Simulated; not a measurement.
# C42H30 at 6 levels of theory: results, times and hardware

C42H30 (SMILES c1ccc(-c2ccc(-c3ccc(-c4ccc(-c5ccc(-c6ccc(-c7ccccc7)cc6)cc5)cc4)cc3)cc2)cc1) has 72 atoms, and is taken here as neutral and with spin multiplicity 1. A run at the PBE-QIDH/def2-SVP level (738 basis functions) finished in 18 s, on one NVIDIA H100 GPU and 2 threads of an AMD EPYC 7R13 (Zen 3), building on an earlier run.

Neighbour distances: C–C 1.40 to 1.48 Å, C–H 1.10 Å. Single points, computed with an electronic-structure code. Settings: def2-SVP (738 functions); no search from other starts; density fitting; started from an earlier run. Each one ran with one NVIDIA H100 GPU and 2 threads of an AMD EPYC 7R13 (Zen 3).
- PBE-D4 (also forces): 12 s; energy −1615.48098 hartree, HOMO–LUMO gap 2.67 eV
- r²SCAN-D4: 11 s; energy −1616.52185 hartree, HOMO–LUMO gap 2.86 eV
- HF: 9.5 s; energy −1606.80099 hartree, HOMO–LUMO gap 8.74 eV
- B3LYP-D4: 13 s; energy −1617.60930 hartree, HOMO–LUMO gap 3.84 eV
- PBE0-D4 (also forces): 13 s; energy −1615.62734 hartree, HOMO–LUMO gap 4.15 eV
- PBE-QIDH (42 frozen orbitals): 18 s; energy −1614.83797 hartree

No ratio to PBE-D4 is drawn for the higher levels, because of different settings or a start from an earlier run.

The PBE-QIDH run was launched with `dft run in.yaml --threads 2 --pin off --events-out ev --progress --plain --max-ram 32768MiB --backend cuda --devices 0, --max-vram 18GiB`.

Each time is the wall time of a single run on a host shared with other jobs, which makes it rough. Other jobs may have used the GPU too. The program was a development build of December 2026, and later builds may differ in speed. The results hold for the settings shown, and need not be converged.
